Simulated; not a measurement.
# Timings for HS2: PBE, CCSD(T) and more

HS2 has 3 atoms, and is taken here as neutral and with spin multiplicity 4, which need not be its ground state. A run at the CCSD(T)/def2-QZVPP level (170 basis functions) took 29 s, on 4 threads of an Arm Neoverse V1. Every run below took under a minute.

Neighbour distances: S–S 1.96 Å, S–H 1.36 Å. Single points, computed with an electronic-structure code. Settings: unrestricted.

| Method | Basis | Energy (hartree) | Correlation energy (hartree) | Wall time | Hardware | Notes |
| --- | --- | --- | --- | --- | --- | --- |
| BLYP | def2-QZVPP (170 functions) | −796.87218 | – | 7.5 s | 1 thread, Arm Neoverse V1 |  |
| PBE | def2-QZVPP (170 functions) | −796.53066 | – | 7.5 s | 1 thread, Arm Neoverse V1 |  |
| B97M-V | def2-QZVPP (170 functions) | −796.65234 | – | 21 s | 1 thread, Arm Neoverse V1 |  |
| r²SCAN | def2-QZVPP (170 functions) | −796.81328 | – | 13 s | 1 thread, Arm Neoverse V1 |  |
| HF | def2-QZVPP (170 functions) | −795.52923 | – | 12 s | 1 thread, Arm Neoverse V1 |  |
| B3LYP | def2-QZVPP (170 functions) | −796.90014 | – | 8.0 s | 1 thread, Arm Neoverse V1 |  |
| PBE0 | def2-QZVPP (170 functions) | −796.58536 | – | 8.0 s | 1 thread, Arm Neoverse V1 |  |
| ωB97M-V | def2-QZVPP (170 functions) | −796.80388 | – | 26 s | 1 thread, Arm Neoverse V1 |  |
| B2PLYP | def2-QZVPP (170 functions) | −796.61320 | – | 12 s | 1 thread, Arm Neoverse V1 | 10 frozen orbitals |
| CCSD(T) | def2-TZVPP (98 functions) | −795.87958 | −0.37571 | 5.5 s | 1 × NVIDIA H100 + 2 threads, AMD EPYC 7R13 (Zen 3) | 10 frozen orbitals |
| CCSD(T) | def2-QZVPP (170 functions) | −795.93441 | −0.40517 | 29 s | 4 threads, Arm Neoverse V1 | 10 frozen orbitals |

No ratio to PBE/def2-QZVPP is drawn for the higher levels, because of different hardware or settings or searches for a lower state.

The CCSD(T)/def2-QZVPP run was launched with `dft run in.yaml --threads 4 --pin off --events-out ev --progress --plain --max-ram 9574MiB`.

Each time is the wall time of a single run on a host shared with other jobs, which makes it rough. Other jobs may have used the GPU too. The program was a development build of December 2026, and later builds may differ in speed. Unless noted, its times include a search for a lower state from other starts. The results hold for the settings shown, and need not be converged.
